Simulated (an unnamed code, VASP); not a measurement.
PbS2 at 4 levels of theory: results, times and hardware

The system is a crystal of composition PbS2. A run at the HSE06 level (3 atoms, 4×4×4 k mesh) took 52 min in VASP, with 1 MPI rank on an AMD EPYC 9R45 (Zen 5).

Cell: 3 atoms, space group R3m, edges of 5.841 Å, angles of 38.3°, 22.91 Å³ per atom. Single points with forces and stress, computed with VASP 6.6.1. Settings: no spin polarisation.

Method  Basis                  k mesh  Gap (eV)  Pressure (GPa)  Largest force (eV/Å)  Wall time  Hardware                           Notes
PBE     PAW (Pb_d, S), 520 eV  6×6×6   none      2.4             0.195                 66 s       1 MPI rank, AMD EPYC 9R45 (Zen 5)
r²SCAN  PAW (Pb_d, S), 550 eV  4×4×4   none      1.3             0.104                 1.9 min    1 MPI rank, Intel Xeon             also fields on a grid
HSE06   PAW (Pb_d, S), 520 eV  4×4×4   none      −0.3            0.222                 52 min     1 MPI rank, AMD EPYC 9R45 (Zen 5)

No ratio to PBE is drawn for r²SCAN or HSE06, since the runs differ in hardware or settings. The times of r²SCAN and HSE06 include a first step with PBE, which took 27 s and 26 s.

Starting cell: 3 atoms, space group R3m, edges of 5.737 Å, angles of 38.9°, 22.30 Å³ per atom. Relaxation of cell and atoms, run with the unnamed code. Settings: plane waves to 500 eV with PAW; an 8×8×8 k mesh; no spin polarisation; r²SCAN+rVV10. Result: relaxed volume 22.91 Å³/atom, no gap.

Each step of the HSE06 run was launched with:
    mpirun -np 1 vasp_std > vasp.out

Each time is the wall time of a single run on a shared host, where other jobs can slow it. The unnamed code was a development build of December 2026. The 4×4×4 mesh is coarse, and a denser one would cost more. Results belong to these settings; their convergence is not shown here.
